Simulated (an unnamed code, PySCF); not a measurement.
# CH3NSi: results and run times by method

CH3NSi (SMILES [NH+]#C[SiH2]) has 6 atoms, and is taken here with a charge of +1 and with spin multiplicity 2.

Neighbour distances: Si–C 1.82 Å, C–N 1.18 Å, Si–H 1.45 Å, N–H 1.01 Å. Single points, run with the unnamed code. Settings: unrestricted. Each run used 1 thread of an AMD EPYC (Zen 3).
- r²SCAN-D4 (def2-SVP, 61 functions; no search from other starts): 5.1 s; energy −383.54253 hartree
- HF (STO-3G, 22 functions): 0.39 s; energy −378.20260 hartree

No cost ratio is given, since the runs differ in settings. ⟨S²⟩ of the unrestricted determinant reaches 0.92, against 0.75 for a pure spin state.

Neighbour distances: Si–C 1.82 Å, C–N 1.18 Å, Si–H 1.45 Å, N–H 1.01 Å. Single point, computed with PySCF 2.14.0 (with in-house routines). Settings: def2-TZVP (117 functions); unrestricted; density fitting; PBE0-D3(BJ). Result: energy −383.59669 hartree.

The r²SCAN-D4/def2-SVP run was launched with `dft run input.yaml --threads 1 --pin off --max-ram 2610MiB --events-out events.jsonl --progress --plain --runs-dir runs`.

Each time is the wall time of a single run on a shared host, where other jobs can slow it. The times of the unnamed code are those of a development build of December 2026. Unless noted, its times include a search for a lower state from other starts. The results hold for the settings shown, and need not be converged.
